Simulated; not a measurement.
How long does r²SCAN take for MgSiH3S?

MgSiH3S has 6 atoms, and is taken here with a charge of +1 and with spin multiplicity 3, which need not be its ground state. A run at the r²SCAN-D4/def2-SVP level (69 basis functions) needed 10 s, on 1 thread of an Intel Xeon at 2.5 GHz (Skylake/Cascade Lake).

Neighbour distances: Mg–S 2.88 Å, Mg–Si 2.60 Å, S–H 1.33 Å, Mg–H 1.59 Å. Single points, computed with an electronic-structure code. Settings: unrestricted. Hardware for each run: 1 thread of an Intel Xeon at 2.5 GHz (Skylake/Cascade Lake).

Method     Basis                    Energy (hartree)  Wall time  Notes
r²SCAN-D4  def2-SVP (69 functions)  −888.82381        10 s       no search from other starts
HF         STO-3G (30 functions)    −877.41146        4.5 s

No ratio is drawn from the two times, since the runs differ in settings. A busy host probably lengthened the run of HF/STO-3G.

The r²SCAN-D4/def2-SVP run was launched with:
    dft run input.yaml --threads 1 --pin off --max-ram 2610MiB --events-out events.jsonl --progress --plain --runs-dir runs

Times are wall-clock times, each measured once on a host shared with other jobs, which makes it rough. The times of the program are those of a development build of December 2026. Unless noted, its times include a search for a lower state from other starts. Results belong to these settings; their convergence is not shown here.
